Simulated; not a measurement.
# How long does CCSD(T) take for C5H5FSe?

C5H5FSe (SMILES FCc1cc[se]c1) has 12 atoms, and is taken here as neutral and with spin multiplicity 1. A run at the CCSD(T)/def2-SVP level (141 basis functions) needed 36 s, on 4 threads of an Arm Neoverse V2.

Neighbour distances: C–Se 1.86 Å, C–F 1.39 Å, C–C 1.37 to 1.50 Å, C–H 1.09 to 1.11 Å. Single points, computed with an electronic-structure code. Each one ran with 4 threads of an Arm Neoverse V2.
- MP2 (def2-TZVPP, 304 functions; 15 frozen orbitals): 9.3 s; energy −2692.93718 hartree, correlation energy −1.32562 hartree
- CCSD(T) (def2-SVP, 141 functions; 15 frozen orbitals): 36 s; energy −2692.12978 hartree, correlation energy −1.15486 hartree

No ratio is drawn from the two times, since the runs differ in settings.

Another geometry was used too. Neighbour distances: C–Se 1.85 Å, C–F 1.38 Å, C–C 1.36 to 1.50 Å, C–H 1.08 to 1.09 Å. Single point, run with an electronic-structure code. Settings: def2-SVP (141 functions); no search from other starts. r²SCAN-D4 took 2.0 s on 4 threads of an Arm Neoverse V2. Result: energy −2694.23537 hartree.

The CCSD(T)/def2-SVP run was launched with `dft run input.yaml --threads 4 --pin off --max-ram 7830MiB --events-out events.jsonl --progress --plain --runs-dir runs`.

Times are wall-clock times, each measured once on a host shared with other jobs, which makes it rough. The program was a development build of December 2026, and later builds may differ in speed. Unless noted, its times include a search for a lower state from other starts. Results belong to these settings; their convergence is not shown here.
